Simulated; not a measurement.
# C2H6Al at 4 levels of theory: results, times and hardware

C2H6Al (SMILES C=[CH][AlH3-]) has 9 atoms, and is taken here with a charge of −1 and with spin multiplicity 1. A run at the CCSD(T)/def2-SVPD level (112 basis functions) needed 5.4 s, on 2 threads of an Arm Neoverse V1.

Neighbour distances: Al–C 2.03 Å, C–C 1.35 Å, Al–H 1.65 to 1.66 Å, C–H 1.11 Å. Single points, run with an electronic-structure code. Each run used 2 threads of an Arm Neoverse V1.

| Method | Basis | Energy (hartree) | Correlation energy (hartree) | HOMO–LUMO gap (eV) | Wall time | Notes |
| --- | --- | --- | --- | --- | --- | --- |
| PBE0 | def2-TZVPD (171 functions) | −322.06216 | – | 6.12 | 2.9 s | also forces |
| MP2 | def2-TZVPPD (224 functions) | −321.60958 | −0.44640 | – | 3.9 s | 7 frozen orbitals |
| CCSD(T) | def2-SVPD (112 functions) | −321.44101 | −0.44577 | – | 5.4 s | 7 frozen orbitals |

No ratio to PBE0/def2-TZVPD is drawn for MP2/def2-TZVPPD or CCSD(T)/def2-SVPD, since the runs differ in settings.

Another geometry was used too. Neighbour distances: Al–C 2.05 Å, C–C 1.33 Å, Al–H 1.62 Å, C–H 1.08 to 1.10 Å. Single point, computed with an electronic-structure code. Settings: def2-SVPD (112 functions); no search from other starts. r²SCAN-D4 took 1.4 s on 2 threads of an Arm Neoverse V1. Result: energy −322.03492 hartree.

The CCSD(T)/def2-SVPD run was launched with `dft run input.yaml --threads 2 --pin off --max-ram 4350MiB --events-out events.jsonl --progress --plain --runs-dir runs`.

Times are wall-clock times, each measured once on a host shared with other jobs, which makes it rough. The program was a development build of December 2026, and later builds may differ in speed. Unless noted, its times include a search for a lower state from other starts. Results belong to these settings; their convergence is not shown here.
